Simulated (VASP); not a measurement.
# How long does r²SCAN take for Ni14Au?

The system is a slab of composition Ni14Au. A run at the r²SCAN level (15 atoms, 9×9×1 k mesh) needed 2.7 h in VASP, with 1 MPI rank on an AMD EPYC (Zen 5).

Cell: 15 atoms, edges of 4.309, 4.309 and 20.125 Å, angles of 90°, 90° and 120°. Single point with forces, stress and populations, run with VASP 6.6.1. Settings: plane waves to 520 eV with PAW (Au, Ni); a 9×9×1 k mesh; spin-polarised. PBE took 27 min with 1 MPI rank on an AMD EPYC (Zen 5). Result: no gap, largest force 0.006 eV/Å, net moment 9.39 μB.

Another structure of this composition: 15 atoms, edges of 4.263, 4.263 and 20.038 Å, angles of 90°, 90° and 120°. Single point with forces, stress, populations and fields on a grid, run with VASP 6.6.1. Settings: plane waves to 580 eV with PAW (Au, Ni); a 9×9×1 k mesh; spin-polarised. r²SCAN took 2.7 h with 1 MPI rank on an AMD EPYC (Zen 5). Result: no gap, largest force 0.019 eV/Å, net moment 10.37 μB.

The time of r²SCAN includes a first step with PBE, which took 45 min.

Each step of the r²SCAN run was launched with `mpirun -np 1 vasp_std > vasp.out`.

Each time is the wall time of a single run on a shared host, where other jobs can slow it. The results hold for the settings shown, and need not be converged.
